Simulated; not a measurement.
# Sr6Se5 at 3 levels of theory: results, times and hardware

Sr6Se5 has 11 atoms, and is taken here as neutral and with spin multiplicity 1. A run at the PBE0-D4/def2-SVP level (298 basis functions) took 40 s, on 4 threads of an Arm Neoverse V2. Every run below took under a minute.

Neighbour distances: Sr–Sr 3.72 to 4.31 Å, Sr–Se 2.87 to 3.32 Å. Single points, run with an electronic-structure code. Settings: def2-SVP (298 functions); no search from other starts; core potential. Hardware for each run: 4 threads of an Arm Neoverse V2.

| Method | Energy (hartree) | HOMO–LUMO gap (eV) | Wall time | Notes |
| --- | --- | --- | --- | --- |
| PBE-D4 | −12189.49452 | 0.38 | 21 s | started from an earlier run |
| revPBE-D4 | −12190.44471 | 0.36 | 21 s | started from an earlier run |
| PBE0-D4 | −12189.85177 | 0.90 | 40 s |  |

No ratio to PBE-D4 is drawn for PBE0-D4, since the runs differ in settings.

The PBE0-D4 run was launched with `dft run in.yaml --threads 4 --pin off --events-out ev --progress --plain --max-ram 6963MiB`.

Times are wall-clock times, each measured once on a shared host, where other jobs can slow it. The times of the program are those of a development build of December 2026. The results hold for the settings shown, and need not be converged.
